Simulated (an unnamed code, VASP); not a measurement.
# Ag27IBr26: results and run times by method

The system is a supercell of composition Ag27IBr26. A run at the r²SCAN level (54 atoms, 2×2×2 k mesh) took 15 min in VASP, on one NVIDIA H100 GPU and 4 MPI ranks on an AMD EPYC 7R13 (Zen 3).

Cell: 54 atoms, edges of 12.177 Å, angles of 60°, 23.64 Å³ per atom. Single point with forces, stress and field gradients, run with VASP 6.6.1. Settings: plane waves to 440 eV with PAW (Ag, Br, I); a 2×2×2 k mesh; no spin polarisation. r²SCAN took 15 min on one NVIDIA H100 GPU and 4 MPI ranks on an AMD EPYC 7R13 (Zen 3). Result: gap 1.22 eV, pressure 1.4 GPa, largest force 0.022 eV/Å.

The time of r²SCAN includes a first step with PBE, which took 7.5 min. A busy host probably lengthened the run of r²SCAN.

Starting cell: 54 atoms, edges of 12.177 Å, angles of 60°, 23.64 Å³ per atom. Its atoms' positions may differ from those above. Relaxation of the atoms, computed with the unnamed code. Further output: populations and field gradients. Settings: plane waves to 420 eV with PAW; a 2×2×2 k mesh; no spin polarisation; PBE. Result: gap 0.66 eV.

Each step of the r²SCAN run was launched with `mpirun -np 4 vasp_std > vasp.out`.

Each time is the wall time of a single run on a host shared with other jobs, which makes it rough. Other jobs may have used the GPU too. Gaps lie between the cell's highest filled and lowest empty level on the k mesh. Results belong to these settings; their convergence is not shown here.
